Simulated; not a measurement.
# What PBE and r²SCAN cost for CaHg3

The system is a crystal of composition CaHg3. A relaxation of cell and atoms at the r²SCAN level (8 atoms, 8×8×8 k mesh) finished in 11 min, on 1 thread of a virtual AMD Turin (Zen 5).

Starting cell: 8 atoms, space group Cmcm, edges of 6.837, 6.837 and 5.216 Å, angles of 90°, 90° and 122.9°, 25.59 Å³ per atom. Relaxations of cell and atoms, run with an electronic-structure code. Further output: fields on a grid. Settings: an 8×8×8 k mesh; no spin polarisation.

| Method | Basis | Relaxed volume (Å³/atom) | Gap (eV) | Wall time | Hardware |
| --- | --- | --- | --- | --- | --- |
| PBE | PAW, 420 eV | 25.54 | none | 5.6 min | 1 thread, Intel Xeon 6975P-C (Granite Rapids) |
| r²SCAN | PAW, 500 eV | 24.55 | none | 11 min | 1 thread, virtual AMD Turin (Zen 5) |

No ratio is drawn from the two times, since the runs differ in hardware and settings.

The r²SCAN run was launched with `dft run input.yaml --threads 1 --pin off --max-ram 3072MiB --backend cpu --events-out ev --progress --plain --runs-dir out`.

Each time is the wall time of a single run on a shared host, where other jobs can slow it. The program was a development build of December 2026, and later builds may differ in speed. The results hold for the settings shown, and need not be converged.
